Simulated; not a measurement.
What PBE and CCSD(T) cost for CH8FNSi2

CH8FNSi2 (SMILES N[SiH](F)C[SiH3]) has 13 atoms, and is taken here as neutral and with spin multiplicity 1. A run at the CCSD(T)/def2-TZVPP level (289 basis functions) finished in 3.8 min, on 4 threads of an Arm Neoverse V2. Every run below took under five minutes.

Neighbour distances include: Si–F 1.61 Å, Si–N 1.70 Å, Si–C 1.85 to 1.87 Å, Si–H 1.48 to 1.49 Å. Single points, run with an electronic-structure code. Hardware for each run: 4 threads of an Arm Neoverse V2.

Method     Basis                       Energy (hartree)  Correlation energy (hartree)  HOMO–LUMO gap (eV)  Dipole (D)  Wall time  Notes
PBE-D4     def2-TZVPP (289 functions)  −776.19701        –                             6.25                1.28        2.8 s      also forces
r²SCAN-D4  def2-TZVPP (289 functions)  −776.57266        –                             7.13                1.28        5.5 s      also forces
B3LYP-D4   def2-TZVPP (289 functions)  −776.78742        –                             8.00                1.29        5.5 s      also forces
PBE0-D4    def2-TZVPP (289 functions)  −776.27113        –                             8.53                –           3.3 s
ωB97X-V    def2-TZVPP (289 functions)  −776.56891        –                             12.93               –           8.5 s
B2PLYP     def2-TZVPP (289 functions)  −776.34308        –                             –                   –           6.0 s      13 frozen orbitals
MP2        def2-QZVPP (551 functions)  −775.49979        −0.96147                      –                   –           25 s       13 frozen orbitals
CCSD(T)    def2-TZVPP (289 functions)  −775.48468        −0.97447                      –                   –           3.8 min    13 frozen orbitals

On like hardware and at like settings, r²SCAN-D4/def2-TZVPP took about 2.0 times as long as PBE-D4/def2-TZVPP, and B3LYP-D4/def2-TZVPP about 2.0 times. No ratio to PBE-D4/def2-TZVPP is drawn for the other higher levels, since the runs differ in settings.

The CCSD(T)/def2-TZVPP run was launched with:
    dft run in.yaml --threads 4 --pin off --events-out ev --progress --plain --max-ram 10444MiB

Times are wall-clock times, each measured once on a shared host, where other jobs can slow it. The program was a development build of December 2026, and later builds may differ in speed. Unless noted, its times include a search for a lower state from other starts. The results hold for the settings shown, and need not be converged.
